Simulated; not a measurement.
# The cost of calculations on C4H7InO

C4H7InO has 13 atoms, and is taken here as neutral and with spin multiplicity 1. A geometry optimisation at the PBE0-D4/def2-SVP level (131 basis functions) finished in 2.9 min, on 1 thread of an Intel Xeon Platinum 8375C (Ice Lake). Every run below took under five minutes.

Neighbour distances at the start include: In–O 2.54 Å, In–C 2.24 Å, C–O 1.49 Å, C–C 1.23 to 1.52 Å. Geometry optimisations, computed with an electronic-structure code. Settings: def2-SVP (131 functions); core potential. Hardware for each run: 1 thread of an Intel Xeon Platinum 8375C (Ice Lake).

| Method | Energy (hartree) | Dipole (D) | Wall time |
| --- | --- | --- | --- |
| PBE-D4 | −421.41930 | 0.99 | 44 s |
| PBE0-D4 | −421.43430 | 0.97 | 2.9 min |

No ratio is drawn from the two times, because of possibly different numbers of steps.

The PBE0-D4 run was launched with `dft run input.yaml --threads 1 --pin off --max-ram 2560MiB --backend cpu --events-out ev --progress --plain --runs-dir out`.

Each time is the wall time of a single run on a host shared with other jobs, which makes it rough. The times of the program are those of a development build of December 2026. Unless noted, its times include a search for a lower state from other starts. The results hold for the settings shown, and need not be converged.
